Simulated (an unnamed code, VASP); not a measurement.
# KGaCl4 at 2 levels of theory: results, times and hardware

The system is a periodic cell of composition KGaCl4. A relaxation of cell and atoms at the r²SCAN+rVV10 level (6 atoms, 4×4×4 k mesh) finished in 6.2 min in the unnamed code, on 2 threads of an AMD EPYC 7R13 (Zen 3).

Starting cell: 6 atoms, edges of 7.746 Å, angles of 125°, 125° and 81.6°, 50.04 Å³ per atom. Relaxation of cell and atoms, run with the unnamed code. Settings: plane waves to 500 eV with PAW; a 4×4×4 k mesh; no spin polarisation. r²SCAN+rVV10 took 6.2 min on 2 threads of an AMD EPYC 7R13 (Zen 3). Result: relaxed volume 33.21 Å³/atom, gap 3.03 eV.

The cell is the same as at the start above. Single point with forces and stress, computed with VASP 6.6.1. Settings: plane waves to 500 eV with PAW (Cl, Ga_d, K_sv); a 6×6×6 k mesh; no spin polarisation; PBEsol, with 1 MPI rank on an AMD EPYC (Zen 5). Result: gap 2.92 eV, pressure 0.0 GPa, largest force 0.014 eV/Å.

The r²SCAN+rVV10 run was launched with `dft run input.yaml --threads 2 --pin off --max-ram 29491MiB --backend cpu --events-out ev --progress --plain --runs-dir out`.

Each time is the wall time of a single run on a shared host, where other jobs can slow it. The times of the unnamed code are those of a development build of December 2026. Gaps are read on the k mesh, which can miss the band edges. The results hold for the settings shown, and need not be converged.
